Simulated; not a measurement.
How long does HSE06 take for Ca32S31?

The system is a supercell of composition Ca32S31. A run at the HSE06 level (63 atoms, 1×1×1 shifted k mesh) needed 19 s, on one NVIDIA GB200 GPU and 8 threads of an Arm Neoverse V2.

Cell: 63 atoms, edges of 11.266 Å, angles of 90°, 22.70 Å³ per atom. Single point with forces, populations and analysis of states, computed with an electronic-structure code. Settings: plane waves to 420 eV with PAW; a 1×1×1 shifted k mesh; no spin polarisation; symmetry off. HSE06 took 19 s on one NVIDIA GB200 GPU and 8 threads of an Arm Neoverse V2. Result: gap 1.26 eV, largest force 0.100 eV/Å.

Starting cell: 63 atoms, edges of 11.266 Å, angles of 90°, 22.70 Å³ per atom. Its atoms' positions may differ from those above. Relaxation of the atoms, computed with an electronic-structure code. Further output: populations. Settings: plane waves to 420 eV with PAW; a 1×1×1 shifted k mesh; no spin polarisation; symmetry off. PBEsol took 3.4 s on one NVIDIA GB200 GPU and 8 threads of an Arm Neoverse V2. Result: gap 0.53 eV.

The HSE06 run was launched with:
    dft run in.yaml --threads 8 --pin off --max-ram 118750MiB --runs-dir r --events-out ev --progress --plain --backend cuda --devices 0, --max-vram 170GiB

Times are wall-clock times, each measured once on a host shared with other jobs, which makes it rough. Other jobs may have used the GPU too. The times of the program are those of a development build of December 2026. Gaps lie between the cell's highest filled and lowest empty level on the k mesh. The results hold for the settings shown, and need not be converged.
